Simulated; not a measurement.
# How long does PBE0 take for C3H5ClSi?

C3H5ClSi (SMILES ClC1=CC[SiH2]1) has 10 atoms, and is taken here as neutral and with spin multiplicity 1. A geometry optimisation at the PBE0-D4/def2-TZVP level (197 basis functions) needed 15 s, on 4 threads of an Intel Xeon at 2.6 GHz. Every run below took under a minute.

Neighbour distances at the start include: C–Cl 1.72 Å, Si–C 1.88 to 1.92 Å, C–C 1.36 to 1.52 Å, Si–H 1.51 Å. Geometry optimisation, run with an electronic-structure code. Settings: def2-TZVP (197 functions). PBE0-D4 took 15 s on 4 threads of an Intel Xeon at 2.6 GHz. Result: energy −866.63454 hartree, dipole 1.75 D.

Neighbour distances at the start include: C–Cl 1.78 Å, Si–C 1.87 to 1.88 Å, C–C 1.35 to 1.55 Å, Si–H 1.48 to 1.50 Å. Geometry optimisation, run with an electronic-structure code. Settings: def2-SVP (103 functions). PBE-D4 took 10 s on 4 threads of an Intel Xeon at 2.6 GHz. Result: energy −866.16612 hartree, dipole 1.50 D.

The PBE0-D4/def2-TZVP run was launched with `dft run in.yaml --threads 4 --pin off --events-out ev --progress --plain --max-ram 10444MiB`.

Each time is the wall time of a single run on a host shared with other jobs, which makes it rough. The program was a development build of December 2026, and later builds may differ in speed. Unless noted, its times include a search for a lower state from other starts. The results hold for the settings shown, and need not be converged.
